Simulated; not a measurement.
# C5H15NSn at 8 levels of theory: results, times and hardware

C5H15NSn has 22 atoms, and is taken here as neutral and with spin multiplicity 1. A run at the CCSD(T)/def2-SVP level (185 basis functions) needed 3.5 min, on 4 threads of an Intel Xeon at 2.5 GHz, building on an earlier run.

Neighbour distances include: Sn–N 2.05 Å, Sn–C 2.17 Å, C–N 1.45 to 1.46 Å, C–C 1.53 Å. Single points, computed with an electronic-structure code. Settings: no search from other starts; core potential; started from an earlier run. Hardware for each run: 4 threads of an Intel Xeon at 2.5 GHz.

| Method | Basis | Energy (hartree) | Correlation energy (hartree) | HOMO–LUMO gap (eV) | Wall time | Notes |
| --- | --- | --- | --- | --- | --- | --- |
| PBE-D4 | def2-TZVP (326 functions) | −468.33435 | – | 4.03 | 16 s |  |
| r²SCAN-D4 | def2-TZVP (326 functions) | −468.60434 | – | 4.60 | 23 s |  |
| HF | def2-TZVP (326 functions) | −465.93047 | – | 11.62 | 22 s |  |
| B3LYP-D4 | def2-TZVP (326 functions) | −468.79695 | – | 5.67 | 31 s |  |
| PBE0-D4 | def2-TZVP (326 functions) | −468.38646 | – | 6.14 | 24 s |  |
| MP2 | def2-TZVP (326 functions) | −467.32828 | −1.39780 | – | 39 s | 10 frozen orbitals |
| RPA@PBE | def2-TZVP (326 functions) | −468.11167 | −2.26373 | – | 51 s | 10 frozen orbitals |
| CCSD(T) | def2-SVP (185 functions) | −466.79807 | −1.14978 | – | 3.5 min | 10 frozen orbitals |

No ratio to PBE-D4/def2-TZVP is drawn for the higher levels, because of different settings or a start from an earlier run.

The CCSD(T)/def2-SVP run was launched with `dft run in.yaml --threads 4 --pin off --events-out ev --progress --plain --max-ram 4787MiB`.

Each time is the wall time of a single run on a host shared with other jobs, which makes it rough. The times of the program are those of a development build of December 2026. The results hold for the settings shown, and need not be converged.
